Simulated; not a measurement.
# Timings for CH2AgB: r²SCAN and PBE0

CH2AgB (SMILES [BH]1[CH+][Ag-]1) has 5 atoms, and is taken here as neutral and with spin multiplicity 3, which need not be its ground state. A run at the PBE0/def2-TZVPD level (132 basis functions) took 4.8 s, on 1 thread of an Intel Xeon 6975P-C (Granite Rapids). Every run below took under ten seconds.

Neighbour distances include: Ag–C 2.14 Å, Ag–B 2.35 Å, B–C 1.36 Å, C–H 1.08 Å. Single point, run with an electronic-structure code. Settings: def2-TZVPD (132 functions); unrestricted; core potential. PBE0 took 4.8 s on 1 thread of an Intel Xeon 6975P-C (Granite Rapids). Result: energy −210.92576 hartree.

Another geometry was used too. Neighbour distances include: Ag–C 2.11 Å, Ag–B 2.33 Å, B–C 1.37 Å, C–H 1.08 Å. Single point, computed with an electronic-structure code. Settings: def2-SVP (69 functions); unrestricted; no search from other starts; core potential. r²SCAN-D4 took 2.0 s on 1 thread of an Intel Xeon 6975P-C (Granite Rapids). Result: energy −210.92272 hartree.

The PBE0/def2-TZVPD run was launched with `dft run input.yaml --threads 1 --pin off --max-ram 2610MiB --events-out events.jsonl --progress --plain --runs-dir runs`.

Times are wall-clock times, each measured once on a host shared with other jobs, which makes it rough. The program was a development build of December 2026, and later builds may differ in speed. Unless noted, its times include a search for a lower state from other starts. The results hold for the settings shown, and need not be converged.
